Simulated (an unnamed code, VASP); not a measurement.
# The cost of calculations on In15P16H

The system is a supercell of composition In15P16H with a charge of −1 per cell.

Cell: 32 atoms, edges of 10.232 Å, angles of 109.5°, 25.77 Å³ per atom. Single points with forces, computed with the unnamed code. Settings: a 1×1×1 shifted k mesh; spin-polarised; total moment held. Each one ran with one NVIDIA H100 GPU and 2 threads of an AMD EPYC 7R13 (Zen 3).
- LDA (plane waves to 420 eV with PAW): 11 s; gap 0.09 eV, largest force 0.292 eV/Å, net moment 1.00 μB
- PBE (plane waves to 550 eV with PAW): 7.4 s; gap 0.13 eV, largest force 0.032 eV/Å, net moment 1.00 μB
- r²SCAN (plane waves to 500 eV with PAW): 16 s; gap 0.25 eV, largest force 0.245 eV/Å, net moment 1.00 μB

No ratio to PBE is drawn for r²SCAN, since the runs differ in settings.

Another structure of this composition: 32 atoms, edges of 10.233 Å, angles of 109.5°, 25.78 Å³ per atom. Single point with forces, stress, populations and field gradients, run with VASP 6.6.1. Settings: plane waves to 400 eV with PAW (H, In_d, P); a 1×1×1 shifted k mesh; spin-polarised; symmetry off; total moment held; HSE06 (PRECFOCK = Fast) with 4 MPI ranks on an Intel Xeon Platinum 8488C (Sapphire Rapids). Result: largest force 0.271 eV/Å, net moment 1.00 μB.

Each step of the HSE06 run was launched with `mpirun -np 4 vasp_std > vasp.out`.

Times are wall-clock times, each measured once on a host shared with other jobs, which makes it rough. Other jobs may have used the GPU too. The unnamed code was a development build of December 2026, and later builds may differ in speed. With spin, its times can include a search for a lower state. Gaps lie between the cell's highest filled and lowest empty level on the k mesh. The 1×1×1 mesh is coarse, and a denser one would cost more. The results hold for the settings shown, and need not be converged.
